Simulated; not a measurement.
# The cost of calculations on MgCePt

The system is a crystal of composition MgCePt. A relaxation of cell and atoms at the r²SCAN level (9 atoms, 4×4×6 k mesh) needed 9.1 min, on 2 threads of an Arm Neoverse V2, building on an earlier run. Every run below took under ten minutes.

Starting cell: 9 atoms, space group P-62m, edges of 7.645, 7.645 and 4.190 Å, angles of 90°, 90° and 120°, 23.57 Å³ per atom. Relaxation of cell and atoms, computed with an electronic-structure code. Further output: DOS, Bader charges, populations and fields on a grid. Settings: plane waves to 500 eV with PAW; a 4×4×6 k mesh; no spin polarisation; started from an earlier run. r²SCAN took 9.1 min on 2 threads of an Arm Neoverse V2. Result: relaxed volume 22.02 Å³/atom, no gap.

Another cell: 9 atoms, space group P-62m, edges of 7.643, 7.643 and 4.189 Å, angles of 90°, 90° and 120°, 23.55 Å³ per atom. Single point with forces and stress, run with an electronic-structure code. Settings: plane waves to 420 eV with PAW; a 3×3×4 k mesh; no spin polarisation. PBE took 5.3 s on 1 thread of an AMD EPYC 9R45 (Zen 5). Result: no gap, pressure −3.4 GPa, largest force 0.050 eV/Å.

The r²SCAN run was launched with `dft run input.yaml --threads 2 --pin off --max-ram 2560MiB --backend cpu --events-out ev --progress --plain --runs-dir out`.

Each time is the wall time of a single run on a shared host, where other jobs can slow it. The program was a development build of December 2026, and later builds may differ in speed. The results hold for the settings shown, and need not be converged.
